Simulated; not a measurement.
# CClLiSi: results and run times by method

CClLiSi (SMILES Cl[C]1=[Si+][Li-]1) has 4 atoms, and is taken here as neutral and with spin multiplicity 1. A run at the r²SCAN-D4/def2-SVP level (59 basis functions) needed 4.5 s, on 1 thread of an Intel Xeon at 2.5 GHz (Skylake/Cascade Lake). Every run below took under ten seconds.

Neighbour distances: C–Cl 1.75 Å, Si–C 1.73 Å, Li–Si 2.54 Å, Li–C 1.98 Å. Single points, computed with an electronic-structure code. Hardware for each run: 1 thread of an Intel Xeon at 2.5 GHz (Skylake/Cascade Lake).
- r²SCAN-D4 (def2-SVP, 59 functions; no search from other starts): 4.5 s; energy −794.88323 hartree
- HF (STO-3G, 28 functions): 0.63 s; energy −784.81964 hartree

No cost ratio is given, since the runs differ in settings. A busy host probably lengthened the run of r²SCAN-D4/def2-SVP.

The r²SCAN-D4/def2-SVP run was launched with `dft run input.yaml --threads 1 --pin off --max-ram 2610MiB --events-out events.jsonl --progress --plain --runs-dir runs`.

Each time is the wall time of a single run on a host shared with other jobs, which makes it rough. The program was a development build of December 2026, and later builds may differ in speed. Unless noted, its times include a search for a lower state from other starts. The results hold for the settings shown, and need not be converged.
